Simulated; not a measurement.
# C4H7O at 2 levels of theory: results, times and hardware

C4H7O (SMILES CC=CC[O-]) has 12 atoms, and is taken here with a charge of −1 and with spin multiplicity 1. A run at the r²SCAN-D4/def2-SVPD level (159 basis functions) needed 1.7 s, on 4 threads of an Arm Neoverse V1. Every run below took under ten seconds.

Neighbour distances: C–O 1.29 Å, C–C 1.32 to 1.54 Å, C–H 1.08 to 1.16 Å. Single points, computed with an electronic-structure code. Each run used 4 threads of an Arm Neoverse V1.
- r²SCAN-D4 (def2-SVPD, 159 functions; no search from other starts): 1.7 s; energy −231.53229 hartree
- HF (STO-3G, 32 functions): 0.10 s; energy −227.23681 hartree

No ratio is drawn from the two times, since the runs differ in settings.

The r²SCAN-D4/def2-SVPD run was launched with `dft run input.yaml --threads 4 --pin off --max-ram 7830MiB --events-out events.jsonl --progress --plain --runs-dir runs`.

Times are wall-clock times, each measured once on a host shared with other jobs, which makes it rough. The program was a development build of December 2026, and later builds may differ in speed. Unless noted, its times include a search for a lower state from other starts. Results belong to these settings; their convergence is not shown here.
